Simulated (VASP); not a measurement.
# N: results and run times by method

The system is a crystal of composition N. A run at the r²SCAN level (1 atom, 18×18×18 k mesh) needed 2.2 min in VASP, with 1 MPI rank on an Intel Xeon Platinum 8488C (Sapphire Rapids). Every run below took under five minutes.

Cell: 1 atom, space group I4/mmm, edges of 2.244 Å, angles of 104.7°, 104.7° and 119.5°, 8.49 Å³ per atom. Single point with populations, computed with VASP 6.6.1. Settings: plane waves to 520 eV with PAW (N); an 18×18×18 k mesh; no spin polarisation. r²SCAN took 2.2 min with 1 MPI rank on an Intel Xeon Platinum 8488C (Sapphire Rapids). Result: no gap, pressure −21.6 GPa.

The time of r²SCAN includes a first step with PBE, which took 20 s.

Another cell: 1 atom, space group I4/mmm, edges of 2.595 Å, angles of 126.6°, 126.6° and 78.8°, 10.89 Å³ per atom. Single point with fields on a grid, computed with VASP 6.6.1. Settings: plane waves to 520 eV with PAW (N); a 24×24×24 k mesh; no spin polarisation. PBE took 45 s with 1 MPI rank on an Intel Xeon Platinum 8488C (Sapphire Rapids). Result: no gap, pressure −31.2 GPa.

A busy host probably lengthened the run of PBE.

Each step of the r²SCAN run was launched with `mpirun -np 1 vasp_std > vasp.out`.

Each time is the wall time of a single run on a host shared with other jobs, which makes it rough. Results belong to these settings; their convergence is not shown here.
